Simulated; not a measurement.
# PN2H: results and run times by method

PN2H has 4 atoms, and is taken here as neutral and with spin multiplicity 1. A run at the CCSD(T)/def2-QZVPP level (214 basis functions) took 46 s, on 1 thread of an Arm Neoverse V2. Every run below took under a minute.

Neighbour distances: P–N 1.49 to 1.53 Å, N–H 1.01 Å. Single points, computed with an electronic-structure code.

| Method | Basis | Energy (hartree) | Correlation energy (hartree) | Wall time | Hardware | Notes |
| --- | --- | --- | --- | --- | --- | --- |
| BLYP | def2-QZVPP (214 functions) | −451.42853 | – | 6.0 s | 1 thread, Arm Neoverse V2 | unrestricted |
| PBE | def2-QZVPP (214 functions) | −451.16451 | – | 5.0 s | 1 thread, Arm Neoverse V2 | unrestricted |
| B97M-V | def2-QZVPP (214 functions) | −451.32477 | – | 19 s | 1 thread, Arm Neoverse V2 | unrestricted |
| r²SCAN | def2-QZVPP (214 functions) | −451.35118 | – | 11 s | 1 thread, Arm Neoverse V2 | unrestricted |
| HF | def2-QZVPP (214 functions) | −450.16112 | – | 28 s | 1 thread, Arm Neoverse V2 | unrestricted |
| B3LYP | def2-QZVPP (214 functions) | −451.44874 | – | 8.0 s | 1 thread, Arm Neoverse V2 | unrestricted |
| PBE0 | def2-QZVPP (214 functions) | −451.17041 | – | 7.5 s | 1 thread, Arm Neoverse V2 | unrestricted |
| ωB97M-V | def2-QZVPP (214 functions) | −451.37322 | – | 23 s | 1 thread, Arm Neoverse V2 | unrestricted |
| B2PLYP | def2-QZVPP (214 functions) | −451.24723 | – | 22 s | 1 thread, Arm Neoverse V2 | 7 frozen orbitals; unrestricted |
| CCSD(T) | def2-TZVPP (118 functions) | −450.74795 | −0.60402 | 1.7 s | 1 × NVIDIA H100 + 2 threads, AMD EPYC 7R13 (Zen 3) | 7 frozen orbitals |
| CCSD(T) | def2-QZVPP (214 functions) | −450.80016 | −0.64041 | 46 s | 1 thread, Arm Neoverse V2 | 7 frozen orbitals |

No ratio to PBE/def2-QZVPP is drawn for the higher levels, because of different hardware or settings or searches for a lower state. ⟨S²⟩ of the unrestricted determinant reaches 0.27, against 0.00 for a pure spin state.

The CCSD(T)/def2-QZVPP run was launched with `dft run in.yaml --threads 1 --pin off --events-out ev --progress --plain --max-ram 2393MiB`.

Each time is the wall time of a single run on a host shared with other jobs, which makes it rough. Other jobs may have used the GPU too. The program was a development build of December 2026, and later builds may differ in speed. Unless noted, its times include a search for a lower state from other starts. Results belong to these settings; their convergence is not shown here.
